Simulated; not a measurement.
# The cost of calculations on C4H2K

C4H2K has 7 atoms, and is taken here as neutral and with spin multiplicity 2. A run at the CCSD(T)/def2-SVP level (90 basis functions) finished in 74 s, on 2 threads of an AMD EPYC (Zen 3).

Neighbour distances: K–C 2.66 to 3.25 Å, C–C 1.23 to 1.44 Å, C–H 1.07 to 1.11 Å. Single points, run with an electronic-structure code. Settings: unrestricted. Each one ran with 2 threads of an AMD EPYC (Zen 3).

| Method | Basis | Energy (hartree) | Correlation energy (hartree) | Wall time | Notes |
| --- | --- | --- | --- | --- | --- |
| MP2 | def2-TZVPP (185 functions) | −752.43269 | −0.73474 | 57 s | 9 frozen orbitals |
| CCSD(T) | def2-SVP (90 functions) | −752.03300 | −0.58405 | 74 s | 9 frozen orbitals |

No ratio is drawn from the two times, since the runs differ in settings. ⟨S²⟩ of the unrestricted determinant reaches 1.00, against 0.75 for a pure spin state.

The CCSD(T)/def2-SVP run was launched with `dft run input.yaml --threads 2 --pin off --max-ram 4350MiB --events-out events.jsonl --progress --plain --runs-dir runs`.

Times are wall-clock times, each measured once on a host shared with other jobs, which makes it rough. The program was a development build of December 2026, and later builds may differ in speed. Unless noted, its times include a search for a lower state from other starts. The results hold for the settings shown, and need not be converged.
